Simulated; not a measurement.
# How long does CCSD(T) take for Si10H16?

Si10H16 has 26 atoms, and is taken here as neutral and with spin multiplicity 1. A run at the CCSD(T)/def2-TZVP level (416 basis functions) finished in 20 s, on one NVIDIA H100 GPU and 4 threads of an AMD EPYC 7R13 (Zen 3).

Neighbour distances: Si–Si 2.34 to 2.37 Å, Si–H 1.50 Å. Single points, computed with an electronic-structure code. Each run used one NVIDIA H100 GPU and 4 threads of an AMD EPYC 7R13 (Zen 3).

| Method | Basis | Energy (hartree) | Dipole (D) | Wall time | Notes |
| --- | --- | --- | --- | --- | --- |
| LDA | def2-TZVPP | −2893.04024 | 0.06 | 7.0 s | also forces |
| PBE-D4 | def2-TZVPP | −2903.25386 | 0.06 | 5.0 s | also forces |
| B97M-V | def2-TZVPP | −2903.99727 | 0.08 | 9.1 s | also forces |
| r²SCAN-D4 | def2-TZVPP | −2904.46754 | 0.06 | 4.8 s | also forces |
| B3LYP-D4 | def2-TZVPP | −2904.98177 | 0.07 | 7.8 s | also forces |
| PBE0-D4 | def2-TZVPP | −2903.54640 | 0.07 | 7.8 s | also forces |
| ωB97M-V | def2-TZVPP | −2904.45609 | 0.08 | 7.7 s | also forces |
| B2PLYP | def2-TZVPP | −2903.46832 | – | 6.6 s |  |
| MP2 | def2-TZVPP | −2900.00171 | – | 5.9 s |  |
| CCSD(T) | def2-TZVP (416 functions) | −2900.17127 | – | 20 s |  |

No ratio to PBE-D4/def2-TZVPP is drawn for the higher levels, because of different settings or a GPU on a shared host.

Each time is the wall time of a single run on a shared host, where other jobs can slow it. Other jobs may have used the GPU too. The times of the program are those of a development build of December 2026. Unless noted, its times include a search for a lower state from other starts. Results belong to these settings; their convergence is not shown here.
